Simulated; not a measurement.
# What r²SCAN and PBE0 cost for C2H8OSi2

C2H8OSi2 (SMILES [SiH3]C1([SiH3])CO1) has 13 atoms, and is taken here as neutral and with spin multiplicity 3, which need not be its ground state. A run at the PBE0/def2-SVPD level (175 basis functions) needed 11 s, on 2 threads of an Intel Xeon 6975P-C (Granite Rapids). Every run below took under a minute.

Neighbour distances include: Si–C 1.90 Å, C–O 1.41 to 1.47 Å, C–C 1.49 Å, Si–H 1.49 Å. Single point, computed with an electronic-structure code. Settings: def2-SVPD (175 functions); unrestricted. PBE0 took 11 s on 2 threads of an Intel Xeon 6975P-C (Granite Rapids). Result: energy −734.24391 hartree.

Another geometry was used too. Neighbour distances include: Si–C 1.90 Å, C–O 1.39 to 1.44 Å, C–C 1.47 Å, Si–H 1.46 Å. Single point, computed with an electronic-structure code. Settings: def2-SVP (118 functions); unrestricted; no search from other starts. r²SCAN-D4 took 3.3 s on 2 threads of an Intel Xeon 6975P-C (Granite Rapids). Result: energy −734.50265 hartree.

The PBE0/def2-SVPD run was launched with `dft run input.yaml --threads 2 --pin off --max-ram 5220MiB --events-out events.jsonl --progress --plain --runs-dir runs`.

Times are wall-clock times, each measured once on a host shared with other jobs, which makes it rough. The program was a development build of December 2026, and later builds may differ in speed. Unless noted, its times include a search for a lower state from other starts. Results belong to these settings; their convergence is not shown here.
